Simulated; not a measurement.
# C6H7NSe: results and run times by method

C6H7NSe (SMILES CC1=CC(C#N)C[Se]1) has 15 atoms, and is taken here as neutral and with spin multiplicity 1. A run at the r²SCAN-D4/def2-SVP level (165 basis functions) took 2.9 s, on 4 threads of an Arm Neoverse V1. Every run below took under ten seconds.

Neighbour distances: C–Se 1.92 to 1.98 Å, C–N 1.14 Å, C–C 1.33 to 1.54 Å, C–H 1.08 to 1.10 Å. Single points, computed with an electronic-structure code. Each one ran with 4 threads of an Arm Neoverse V1.

| Method | Basis | Energy (hartree) | Wall time | Notes |
| --- | --- | --- | --- | --- |
| r²SCAN-D4 | def2-SVP (165 functions) | −2688.43718 | 2.9 s | no search from other starts |
| HF | STO-3G (60 functions) | −2655.78260 | 0.34 s |  |

No cost ratio is given, since the runs differ in settings.

The r²SCAN-D4/def2-SVP run was launched with `dft run input.yaml --threads 4 --pin off --max-ram 7830MiB --events-out events.jsonl --progress --plain --runs-dir runs`.

Times are wall-clock times, each measured once on a host shared with other jobs, which makes it rough. The times of the program are those of a development build of December 2026. Unless noted, its times include a search for a lower state from other starts. Results belong to these settings; their convergence is not shown here.
